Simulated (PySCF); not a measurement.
# The cost of calculations on CH7NPSi

CH7NPSi (SMILES C=N[SiH2][PH3+]) has 11 atoms, and is taken here with a charge of +1 and with spin multiplicity 1. An NMR calculation at the PBE0/pcSseg-1 level (117 basis functions) needed 22 s in PySCF, on 1 thread of an Intel Xeon Platinum 8488C (Sapphire Rapids). Every run below took under a minute.

Neighbour distances include: Si–P 2.38 Å, Si–N 1.70 Å, C–N 1.26 Å, P–H 1.38 Å. NMR calculations, computed with PySCF 2.14.0 (with in-house routines). Settings: density fitting.

| Method | Basis | Mean C shielding (ppm) | Mean H shielding (ppm) | HOMO–LUMO gap (eV) | Wall time | Hardware | Notes |
| --- | --- | --- | --- | --- | --- | --- | --- |
| BP86 | 6-31G* (78 functions) | 15.1 | 25.90 | 3.61 | 9.5 s | 1 thread, Arm Neoverse V2 | also fields on a grid |
| BHandHLYP | pcSseg-1 (117 functions) | −9.5 | 25.64 | 8.40 | 13 s | 1 thread, Intel Xeon Platinum 8488C (Sapphire Rapids) | continuum solvent, chloroform |
| PBE0 | pcSseg-1 (117 functions) | −12.0 | 25.29 | 5.92 | 22 s | 1 thread, Intel Xeon Platinum 8488C (Sapphire Rapids) | also field gradients and fields on a grid |

No ratio to BP86/6-31G* is drawn for BHandHLYP/pcSseg-1 or PBE0/pcSseg-1, since the runs differ in hardware and settings.

Each time is the wall time of a single run on a host shared with other jobs, which makes it rough. Results belong to these settings; their convergence is not shown here.
